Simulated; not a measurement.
# SnSiH4OF2 at 11 levels of theory: results, times and hardware

SnSiH4OF2 (SMILES [OH][Sn]([F])([F])[SiH3]) has 9 atoms, and is taken here as neutral and with spin multiplicity 1. A run at the CCSD(T)/def2-TZVPP level (241 basis functions) needed 7.6 min, on 4 threads of an Arm Neoverse N1. Every run below took under ten minutes.

Neighbour distances include: Sn–Si 2.56 Å, Sn–F 1.91 Å, Sn–O 1.94 Å, Si–H 1.48 Å. Single points, run with an electronic-structure code. Settings: core potential. Hardware for each run: 4 threads of an Arm Neoverse N1.

| Method | Basis | Energy (hartree) | Correlation energy (hartree) | HOMO–LUMO gap (eV) | Dipole (D) | Wall time | Notes |
| --- | --- | --- | --- | --- | --- | --- | --- |
| BLYP-D4 | def2-TZVPP (241 functions) | −781.27158 | – | 5.00 | – | 3.6 s |  |
| revPBE-D4 | def2-TZVPP (241 functions) | −781.24656 | – | 5.10 | – | 3.6 s |  |
| B97M-V | def2-TZVPP (241 functions) | −781.17073 | – | 5.79 | – | 14 s |  |
| r²SCAN-D4 | def2-TZVPP (241 functions) | −781.27821 | – | 5.76 | 3.47 | 8.0 s | also forces |
| HSE06-D4 | def2-TZVPP (241 functions) | −780.93355 | – | 6.97 | – | 6.5 s |  |
| PBE0-D4 | def2-TZVPP (241 functions) | −780.95369 | – | 7.74 | – | 5.5 s |  |
| r²SCAN0-D4 | def2-TZVPP (241 functions) | −781.20269 | – | 8.14 | – | 9.5 s |  |
| PBE-QIDH | def2-TZVPP (241 functions) | −780.63502 | – | – | – | 10 s | 12 frozen orbitals |
| MP2 | def2-QZVPP (443 functions) | −780.09296 | −1.48400 | – | – | 33 s | 12 frozen orbitals |
| RPA@PBE | def2-TZVPP (241 functions) | −780.30740 | −1.81199 | – | – | 11 s | 12 frozen orbitals |
| CCSD(T) | def2-TZVPP (241 functions) | −779.82459 | −1.24189 | – | – | 7.6 min | 12 frozen orbitals |

On like hardware and at like settings, PBE-QIDH/def2-TZVPP took about 2.8 times as long as BLYP-D4/def2-TZVPP, RPA@PBE/def2-TZVPP about 3.0 times and CCSD(T)/def2-TZVPP about 130 times. No ratio to BLYP-D4/def2-TZVPP is drawn for r²SCAN-D4/def2-TZVPP or MP2/def2-QZVPP, since the runs differ in settings.

Times are wall-clock times, each measured once on a host shared with other jobs, which makes it rough. The times of the program are those of a development build of December 2026. Unless noted, its times include a search for a lower state from other starts. Results belong to these settings; their convergence is not shown here.
